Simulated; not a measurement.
How long does B2GP-PLYP take for CH8BGaSi?

CH8BGaSi (SMILES [BH2][GaH][SiH2]C) has 12 atoms, and is taken here as neutral and with spin multiplicity 3, which need not be its ground state. A run at the B2GP-PLYP/cc-pVTZ-DK level (249 basis functions) took 18 s, on 4 threads of an Intel Xeon Platinum 8581C (Emerald Rapids).

Neighbour distances include: Ga–Si 2.42 Å, Ga–B 2.06 Å, Si–C 1.88 Å, Ga–H 1.58 Å. Single points with forces, run with an electronic-structure code. Settings: unrestricted. Each one ran with 4 threads of an Intel Xeon Platinum 8581C (Emerald Rapids).

Method        Basis                       Energy (hartree)  Dipole (D)  Wall time  Notes
r²SCAN+rVV10  def2-TZVPP (264 functions)  −2281.82436       4.20        9.5 s
B2GP-PLYP     cc-pVTZ-DK (249 functions)  −2300.83363       –           18 s       16 frozen orbitals; density fitting

No cost ratio is given, since the runs differ in settings.

The B2GP-PLYP/cc-pVTZ-DK run was launched with:
    dft run in.yaml --threads 4 --pin off --events-out ev --progress --plain --max-ram 10444MiB

Each time is the wall time of a single run on a shared host, where other jobs can slow it. The program was a development build of December 2026, and later builds may differ in speed. Unless noted, its times include a search for a lower state from other starts. The results hold for the settings shown, and need not be converged.
